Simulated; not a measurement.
# NaAlHSOBr at 2 levels of theory: results, times and hardware

NaAlHSOBr has 6 atoms, and is taken here as neutral and with spin multiplicity 3, which need not be its ground state. A run at the r²SCAN-D4/def2-SVP level (102 basis functions) finished in 16 s, on 2 threads of an AMD EPYC (Zen 3). Every run below took under a minute.

Neighbour distances include: Al–Br 2.32 Å, Al–S 2.22 Å, Na–Al 2.81 Å, Al–O 1.65 Å. Single points, computed with an electronic-structure code. Settings: unrestricted. Each run used 2 threads of an AMD EPYC (Zen 3).
- r²SCAN-D4 (def2-SVP, 102 functions; no search from other starts): 16 s; energy −3452.25926 hartree
- HF (STO-3G, 51 functions): 9.3 s; energy −3411.16152 hartree

No ratio is drawn from the two times, since the runs differ in settings.

The r²SCAN-D4/def2-SVP run was launched with `dft run input.yaml --threads 2 --pin off --max-ram 4350MiB --events-out events.jsonl --progress --plain --runs-dir runs`.

Times are wall-clock times, each measured once on a shared host, where other jobs can slow it. The times of the program are those of a development build of December 2026. Unless noted, its times include a search for a lower state from other starts. The results hold for the settings shown, and need not be converged.
